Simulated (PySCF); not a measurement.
# C12H17NS2 at 3 levels of theory: results, times and hardware

C12H17NS2 (SMILES CCN(CC)C(=S)SCc1ccccc1) has 32 atoms, and is taken here as neutral and with spin multiplicity 1. An NMR calculation at the B3LYP/pcSseg-1 level (354 basis functions) needed 6.8 min in PySCF, on 1 thread of an Intel Xeon Platinum 8259CL (Cascade Lake).

Neighbour distances: C–S 1.65 to 1.82 Å, C–N 1.34 to 1.45 Å, C–C 1.38 to 1.53 Å, C–H 1.08 to 1.09 Å. NMR calculations, run with PySCF 2.14.0 (with in-house routines). Settings: pcSseg-1 (354 functions); density fitting. Each run used 1 thread of an Intel Xeon Platinum 8259CL (Cascade Lake).
- PBE: 12 min; mean C shielding 85.5 ppm, mean H shielding 27.61 ppm, HOMO–LUMO gap 3.47 eV
- B3LYP: 6.8 min; mean C shielding 82.2 ppm, mean H shielding 27.83 ppm, HOMO–LUMO gap 5.00 eV
- PBE0 (also fields on a grid): 11 min; mean C shielding 88.2 ppm, mean H shielding 27.68 ppm, HOMO–LUMO gap 5.44 eV

No ratio to PBE is drawn for B3LYP or PBE0, because of different settings or possibly different loads on the hosts. A busy host probably lengthened the runs of PBE, B3LYP and PBE0.

Times are wall-clock times, each measured once on a host shared with other jobs, which makes it rough. Results belong to these settings; their convergence is not shown here.
